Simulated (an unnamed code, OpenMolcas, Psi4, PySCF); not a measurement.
What PBE and CCSD(T) cost for S2O

S2O has 3 atoms, and is taken here with a charge of +1 and with spin multiplicity 2. A run at the CCSD(T)/def2-QZVPP level (197 basis functions) finished in 53 s in the unnamed code, on 4 threads of an Intel Xeon Platinum 8488C (Sapphire Rapids).

Neighbour distances: S–S 1.88 Å, S–O 1.45 Å. Single points, computed with the unnamed code. Settings: unrestricted.

Method    Basis                       Energy (hartree)  Correlation energy (hartree)  Wall time  Hardware                                                Notes
PBE       def2-TZVP (105 functions)   −870.86538        –                             14 s       1 thread, Arm Neoverse V2
revPBE    def2-TZVP (105 functions)   −871.11294        –                             13 s       1 thread, Arm Neoverse V2
r²SCAN    def2-TZVP (105 functions)   −871.17851        –                             36 s       1 thread, Arm Neoverse V2
HF        def2-TZVP (105 functions)   −869.59234        –                             19 s       1 thread, Arm Neoverse V2
B3LYP     def2-TZVP (105 functions)   −871.29021        –                             12 s       1 thread, Arm Neoverse V2
HSE06     def2-TZVP (105 functions)   −870.88611        –                             13 s       1 thread, Arm Neoverse V2
PBE0      def2-TZVP (105 functions)   −870.90296        –                             13 s       1 thread, Arm Neoverse V2
PBE-QIDH  def2-TZVP (105 functions)   −870.70391        –                             33 s       1 thread, Arm Neoverse V2                               11 frozen orbitals
MP2       def2-TZVP (105 functions)   −870.09769        −0.50535                      18 s       1 thread, Arm Neoverse V2                               11 frozen orbitals
RPA@PBE   def2-TZVP (105 functions)   −870.41436        −0.89767                      25 s       1 thread, Arm Neoverse V2                               11 frozen orbitals
CCSD(T)   def2-TZVP (105 functions)   −870.18003        −0.58769                      45 s       1 thread, Arm Neoverse V2                               11 frozen orbitals
CCSD(T)   def2-QZVPP (197 functions)  −870.25612        −0.63570                      53 s       4 threads, Intel Xeon Platinum 8488C (Sapphire Rapids)  11 frozen orbitals
full CI   STO-3G (23 functions)       −859.99194        –                             2.5 s      1 thread, Arm Neoverse V1                               11 frozen orbitals

No ratio to PBE/def2-TZVP is drawn for the higher levels, because of different hardware or settings or searches for a lower state. ⟨S²⟩ of the unrestricted determinant reaches 1.59, against 0.75 for a pure spin state. MP2/def2-TZVP gives 86 % of the correlation energy of CCSD(T)/def2-TZVP. The T1 diagnostic reaches 0.067, so coupled cluster is less dependable here than usual.

The geometry is the same as above. Single points, run with PySCF 2.14.0. Settings: STO-6G (23 functions); unrestricted. Each run used 1 thread of an Arm Neoverse V1.

Method   Energy (hartree)  Correlation energy (hartree)  Notes
PBE      −867.69057        –
r²SCAN   −868.07407        –
B3LYP    −868.09324        –
B2PLYP   −867.69115        –                             11 frozen orbitals
MP2      −866.64993        −0.14526                      11 frozen orbitals
CISD     −866.65852        −0.15386                      11 frozen orbitals
CCSD(T)  −866.68027        −0.17561                      11 frozen orbitals
CCSDT    −866.68513        −0.18047                      11 frozen orbitals

⟨S²⟩ of the unrestricted determinant reaches 0.93, against 0.75 for a pure spin state. CCSDT lies 4.86 millihartree below CCSD(T). The T1 diagnostic reaches 0.080, so coupled cluster is less dependable here than usual.

The geometry is the same as above. Single points, computed with Psi4 1.11. Settings: def2-TZVP (105 functions); unrestricted.

Method   Energy (hartree)  Correlation energy (hartree)  Notes
PBE      −870.86538        –                             also forces
r²SCAN   −871.17853        –
HF       −869.58214        –
ωB97M-V  −871.19765        –
B2PLYP   −870.96289        –                             11 frozen orbitals; density fitting for correlation
MP2      −870.12804        −0.54590                      11 frozen orbitals
MP3      −870.13736        −0.55523                      11 frozen orbitals
CCSD     −870.14777        −0.56564                      11 frozen orbitals

MP2 gives 97 % of the correlation energy of CCSD. The T1 diagnostic reaches 0.051, so coupled cluster is less dependable here than usual.

The geometry is the same as above. Single points, run with OpenMolcas 26.06. Settings: def2-TZVP (105 functions); unrestricted. Each run used 1 thread of an Arm Neoverse V2.

Method  Energy (hartree)
PBE     −870.86538
r²SCAN  −871.17848
HF      −869.59234
B3LYP   −871.29021

⟨S²⟩ of the unrestricted determinant reaches 1.31, against 0.75 for a pure spin state.

The CCSD(T)/def2-QZVPP run was launched with:
    dft run in.yaml --threads 4 --pin off --events-out ev --progress --plain --max-ram 10444MiB

Times are wall-clock times, each measured once on a shared host, where other jobs can slow it. The times of the unnamed code are those of a development build of December 2026. Unless noted, its times include a search for a lower state from other starts. The results hold for the settings shown, and need not be converged.
